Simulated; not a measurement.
# Si4: results and run times by method

Si4 has 4 atoms, and is taken here with a charge of −1 and with spin multiplicity 2. A run at the CCSD(T)/def2-TZVPPD level (192 basis functions) took 7.1 min, on 4 threads of an Arm Neoverse V1, building on an earlier run. Every run below took under ten minutes.

Neighbour distances: Si–Si 2.14 to 2.20 Å. Single points, computed with an electronic-structure code. Settings: unrestricted; no search from other starts; started from an earlier run. Hardware for each run: 4 threads of an Arm Neoverse V1.

| Method | Basis | Energy (hartree) | Correlation energy (hartree) | Wall time | Notes |
| --- | --- | --- | --- | --- | --- |
| LDA | def2-TZVPD (172 functions) | −1153.33351 | – | 26 s |  |
| PBE-D4 | def2-TZVPD (172 functions) | −1157.35629 | – | 39 s | also forces |
| r²SCAN-D4 | def2-TZVPD (172 functions) | −1157.81597 | – | 2.3 min |  |
| PBE0-D4 | def2-TZVPD (172 functions) | −1157.43529 | – | 11 s |  |
| PBE-QIDH | def2-TZVPD (172 functions) | −1157.05262 | – | 81 s | 20 frozen orbitals |
| CCSD(T) | def2-TZVPPD (192 functions) | −1156.12204 | −0.49501 | 7.1 min | 20 frozen orbitals |

No ratio to PBE-D4/def2-TZVPD is drawn for the higher levels, since the runs differ in settings. ⟨S²⟩ of the unrestricted determinant reaches 1.83, against 0.75 for a pure spin state. The T1 diagnostic reaches 0.089, so coupled cluster is less dependable here than usual.

The CCSD(T)/def2-TZVPPD run was launched with `dft run in.yaml --threads 4 --pin off --events-out ev --progress --plain --max-ram 3916MiB`.

Times are wall-clock times, each measured once on a shared host, where other jobs can slow it. The program was a development build of December 2026, and later builds may differ in speed. Results belong to these settings; their convergence is not shown here.
